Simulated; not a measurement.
# Sn2F5 at 7 levels of theory: results, times and hardware

Sn2F5 has 7 atoms, and is taken here with a charge of −1 and with spin multiplicity 1. A run at the CCSD(T)/def2-SVPD level (179 basis functions) needed 41 s, on 4 threads of an Intel Xeon 6975P-C (Granite Rapids), building on an earlier run. Every run below took under a minute.

Neighbour distances: Sn–F 2.04 to 2.19 Å. Single points, run with an electronic-structure code. Settings: no search from other starts; core potential; started from an earlier run. Hardware for each run: 4 threads of an Intel Xeon 6975P-C (Granite Rapids).

| Method | Basis | Energy (hartree) | Correlation energy (hartree) | HOMO–LUMO gap (eV) | Wall time | Notes |
| --- | --- | --- | --- | --- | --- | --- |
| PBE-D4 | def2-TZVPD (312 functions) | −927.96628 | – | 4.37 | 2.4 s | also forces |
| r²SCAN-D4 | def2-TZVPD (312 functions) | −928.38251 | – | 4.91 | 3.2 s |  |
| CAM-B3LYP-D4 | def2-TZVPD (312 functions) | −928.29571 | – | 8.29 | 4.7 s |  |
| PBE0-D4 | def2-TZVPD (312 functions) | −927.95124 | – | 6.18 | 4.3 s |  |
| ωB97M-V | def2-TZVPD (312 functions) | −928.21491 | – | 9.40 | 8.5 s |  |
| MP2 | def2-TZVPD (312 functions) | −926.37052 | −1.92718 | – | 6.0 s | 13 frozen orbitals |
| CCSD(T) | def2-SVPD (179 functions) | −925.11644 | −1.27991 | – | 41 s | 13 frozen orbitals |

No ratio to PBE-D4/def2-TZVPD is drawn for the higher levels, since the runs differ in settings.

The CCSD(T)/def2-SVPD run was launched with `dft run in.yaml --threads 4 --pin off --events-out ev --progress --plain --max-ram 8704MiB`.

Each time is the wall time of a single run on a host shared with other jobs, which makes it rough. The program was a development build of December 2026, and later builds may differ in speed. Results belong to these settings; their convergence is not shown here.
